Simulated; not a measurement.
# ScB: results and run times by method

ScB has 2 atoms, and is taken here with a charge of +1 and with spin multiplicity 4, which need not be its ground state. A run at the full CI/def2-SVP level (45 basis functions) needed 2.2 min, on 1 thread of an Arm Neoverse V1. Every run below took under five minutes.

Neighbour distances: Sc–B 2.07 Å. Single points, run with an electronic-structure code. Each one ran with 1 thread of an Arm Neoverse V1.

| Method | Basis | Energy (hartree) | Correlation energy (hartree) | Wall time | Notes |
| --- | --- | --- | --- | --- | --- |
| BLYP | def2-SVP (45 functions) | −785.00967 | – | 13 s | unrestricted |
| PBE | def2-SVP (45 functions) | −784.73890 | – | 10 s | unrestricted |
| r²SCAN | def2-SVP (45 functions) | −784.95415 | – | 28 s | unrestricted |
| HF | def2-SVP (45 functions) | −783.94450 | – | 2.6 s | unrestricted |
| B3LYP | def2-SVP (45 functions) | −785.01119 | – | 2.9 s | unrestricted |
| PBE0 | def2-SVP (45 functions) | −784.77072 | – | 2.4 s | unrestricted |
| ωB97M-V | def2-SVP (45 functions) | −784.93576 | – | 13 s | unrestricted |
| B2PLYP | def2-SVP (45 functions) | −784.72614 | – | 9.5 s | 10 frozen orbitals; unrestricted |
| RPA@PBE | def2-SVP (45 functions) | −784.12131 | −0.21206 | 14 s | 10 frozen orbitals; unrestricted |
| BCCD(T) | STO-3G (23 functions) | −776.21335 | −0.06848 | 3.7 s | no frozen orbitals; unrestricted |
| full CI | def2-SVP (45 functions) | −784.05621 | – | 2.2 min | 10 frozen orbitals; restricted open-shell |

No ratio to PBE/def2-SVP is drawn for the higher levels, because of different settings or searches for a lower state.

The full CI/def2-SVP run was launched with `dft run in.yaml --threads 1 --pin off --events-out ev --progress --plain --max-ram 2393MiB`.

Each time is the wall time of a single run on a shared host, where other jobs can slow it. The program was a development build of December 2026, and later builds may differ in speed. Unless noted, its times include a search for a lower state from other starts. The results hold for the settings shown, and need not be converged.
